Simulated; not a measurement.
# AlB2H2F: results and run times by method

AlB2H2F has 6 atoms, and is taken here as neutral and with spin multiplicity 1. A run at the CCSD(T)/def2-TZVPP level (163 basis functions) finished in 24 s, on 2 threads of an Arm Neoverse V1.

Neighbour distances include: Al–B 2.00 to 2.09 Å, B–F 1.33 Å, B–B 1.63 Å, Al–H 1.79 Å. Single points, computed with an electronic-structure code. Settings: def2-TZVPP (163 functions). Each run used 2 threads of an Arm Neoverse V1.

| Method | Energy (hartree) | Correlation energy (hartree) | HOMO–LUMO gap (eV) | Wall time | Notes |
| --- | --- | --- | --- | --- | --- |
| PBE-D4 | −392.89163 | – | – | 1.6 s |  |
| r²SCAN-D4 | −393.09404 | – | – | 3.0 s |  |
| B3LYP-D4 | −393.23159 | – | – | 2.3 s |  |
| PBE0-D4 | −392.91546 | – | 2.42 | 2.0 s |  |
| ωB97M-V | −393.12560 | – | – | 7.5 s |  |
| CCSD(T) | −392.46795 | −0.58599 | – | 24 s | 8 frozen orbitals |

At the same numerical settings on the same kind of machine, r²SCAN-D4 took about 1.8 times as long as PBE-D4, ωB97M-V about 4.6 times and CCSD(T) about 14 times.

The CCSD(T) run was launched with `dft run in.yaml --threads 2 --pin off --events-out ev --progress --plain --max-ram 4352MiB`.

Each time is the wall time of a single run on a host shared with other jobs, which makes it rough. The times of the program are those of a development build of December 2026. Unless noted, its times include a search for a lower state from other starts. The results hold for the settings shown, and need not be converged.
